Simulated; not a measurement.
# Timings for C5H2BrN3: HF and r²SCAN

C5H2BrN3 (SMILES N#Cc1ccc(Br)nn1) has 11 atoms, and is taken here as neutral and with spin multiplicity 1. A run at the r²SCAN-D4/def2-SVP level (154 basis functions) finished in 4.5 s, on 2 threads of an Intel Xeon at 2.7 GHz. Every run below took under ten seconds.

Neighbour distances include: C–Br 1.89 Å, N–N 1.29 Å, C–N 1.14 to 1.33 Å, C–C 1.38 to 1.42 Å. Single points, computed with an electronic-structure code. Hardware for each run: 2 threads of an Intel Xeon at 2.7 GHz.

| Method | Basis | Energy (hartree) | HOMO–LUMO gap (eV) | Wall time | Notes |
| --- | --- | --- | --- | --- | --- |
| r²SCAN-D4 | def2-SVP (154 functions) | −2929.29261 | 2.92 | 4.5 s | no search from other starts |
| HF | STO-3G (60 functions) | −2893.99178 | – | 0.85 s |  |

No cost ratio is given, since the runs differ in settings.

The r²SCAN-D4/def2-SVP run was launched with `dft run input.yaml --threads 2 --pin off --max-ram 5220MiB --events-out events.jsonl --progress --plain --runs-dir runs`.

Times are wall-clock times, each measured once on a host shared with other jobs, which makes it rough. The times of the program are those of a development build of December 2026. Unless noted, its times include a search for a lower state from other starts. Results belong to these settings; their convergence is not shown here.
